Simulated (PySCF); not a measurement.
# C3H12GeOSi at 2 levels of theory: results, times and hardware

C3H12GeOSi (SMILES CC[O][GeH]([CH3])[SiH3]) has 18 atoms, and is taken here as neutral and with spin multiplicity 1. A TDDFT calculation at the PBE0/def2-SVPD level (241 basis functions) finished in 49 s in PySCF, on 1 thread of an Arm Neoverse V2. Every run below took under a minute.

Neighbour distances include: Ge–Si 2.35 Å, Ge–O 1.78 Å, Ge–C 2.00 Å, C–O 1.41 Å. TDDFT calculations with polarisability, computed with PySCF 2.14.0 (with in-house routines). Settings: density fitting. Each one ran with 1 thread of an Arm Neoverse V2.

| Method | Basis | Lowest singlet excitation (eV) | HOMO–LUMO gap (eV) | Wall time | Notes |
| --- | --- | --- | --- | --- | --- |
| PBE0 | def2-SVPD (241 functions) | 6.07 | 7.31 | 49 s | 6 singlets and 2 triplets; also fields on a grid |
| X3LYP | 6-31G* (130 functions) | 5.92 | 7.03 | 11 s | 1 singlet and 2 triplets; Tamm–Dancoff |

No ratio is drawn from the two times, since the runs differ in settings.

Times are wall-clock times, each measured once on a host shared with other jobs, which makes it rough. Results belong to these settings; their convergence is not shown here.
